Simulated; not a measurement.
# How long does CCSD(T) take for GaSiH4Cl?

GaSiH4Cl (SMILES Cl[SiH2][GaH2]) has 7 atoms, and is taken here as neutral and with spin multiplicity 1. A run at the CCSD(T)/def2-TZVP level (146 basis functions) took 19 s, on 2 threads of an Arm Neoverse V2.

Neighbour distances: Ga–Si 2.43 Å, Si–Cl 2.10 Å, Ga–H 1.56 to 1.57 Å, Si–H 1.49 Å. Single points, computed with an electronic-structure code. Each one ran with 2 threads of an Arm Neoverse V2.

| Method | Basis | Energy (hartree) | Correlation energy (hartree) | HOMO–LUMO gap (eV) | Dipole (D) | Wall time | Notes |
| --- | --- | --- | --- | --- | --- | --- | --- |
| PBE0 | def2-TZVPD (179 functions) | −2676.47109 | – | 5.26 | 1.72 | 5.4 s | also forces |
| CCSD(T) | def2-TZVP (146 functions) | −2674.65575 | −0.59086 | – | – | 19 s | 19 frozen orbitals |

No cost ratio is given, since the runs differ in settings.

The CCSD(T)/def2-TZVP run was launched with `dft run input.yaml --threads 2 --pin off --max-ram 4350MiB --events-out events.jsonl --progress --plain --runs-dir runs`.

Each time is the wall time of a single run on a host shared with other jobs, which makes it rough. The times of the program are those of a development build of December 2026. Unless noted, its times include a search for a lower state from other starts. Results belong to these settings; their convergence is not shown here.
